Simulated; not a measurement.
# How long does CCSD(T) take for CH7ClO3Si2?

CH7ClO3Si2 (SMILES C[SiH](O)O[SiH](O)Cl) has 14 atoms, and is taken here as neutral and with spin multiplicity 1. A run at the CCSD(T)/def2-TZVPP level (348 basis functions) took 22 s, on one NVIDIA H100 GPU and 2 threads of an AMD EPYC 7R13 (Zen 3).

Neighbour distances include: Si–Cl 2.06 Å, Si–O 1.62 to 1.65 Å, Si–C 1.84 Å, Si–H 1.47 to 1.48 Å. Single points, computed with an electronic-structure code. Each run used one NVIDIA H100 GPU and 2 threads of an AMD EPYC 7R13 (Zen 3).

| Method | Basis | Energy (hartree) | Correlation energy (hartree) | HOMO–LUMO gap (eV) | Dipole (D) | Wall time | Notes |
| --- | --- | --- | --- | --- | --- | --- | --- |
| PBE-D4 | def2-TZVPP (348 functions) | −1306.83274 | – | 6.80 | 2.06 | 12 s | also forces |
| r²SCAN-D4 | def2-TZVPP (348 functions) | −1307.40606 | – | 7.73 | 2.09 | 11 s | also forces |
| B3LYP-D4 | def2-TZVPP (348 functions) | −1307.69520 | – | 8.60 | 2.05 | 11 s | also forces |
| PBE0-D4 | def2-TZVPP (348 functions) | −1306.93778 | – | 9.17 | – | 9.5 s |  |
| ωB97X-V | def2-TZVPP (348 functions) | −1307.36924 | – | 13.53 | – | 14 s |  |
| B2PLYP | def2-TZVPP (348 functions) | −1307.06745 | – | – | – | 12 s | 19 frozen orbitals |
| MP2 | def2-QZVPP (648 functions) | −1305.82379 | −1.42464 | – | – | 10 s | 19 frozen orbitals |
| CCSD(T) | def2-TZVPP (348 functions) | −1305.77114 | −1.41690 | – | – | 22 s | 19 frozen orbitals |

No ratio to PBE-D4/def2-TZVPP is drawn for the higher levels, because of different settings or a GPU on a shared host.

The CCSD(T)/def2-TZVPP run was launched with `dft run in.yaml --threads 2 --pin off --events-out ev --progress --plain --max-ram 32768MiB --backend cuda --devices 0, --max-vram 18GiB`.

Each time is the wall time of a single run on a host shared with other jobs, which makes it rough. Other jobs may have used the GPU too. The times of the program are those of a development build of December 2026. Unless noted, its times include a search for a lower state from other starts. Results belong to these settings; their convergence is not shown here.
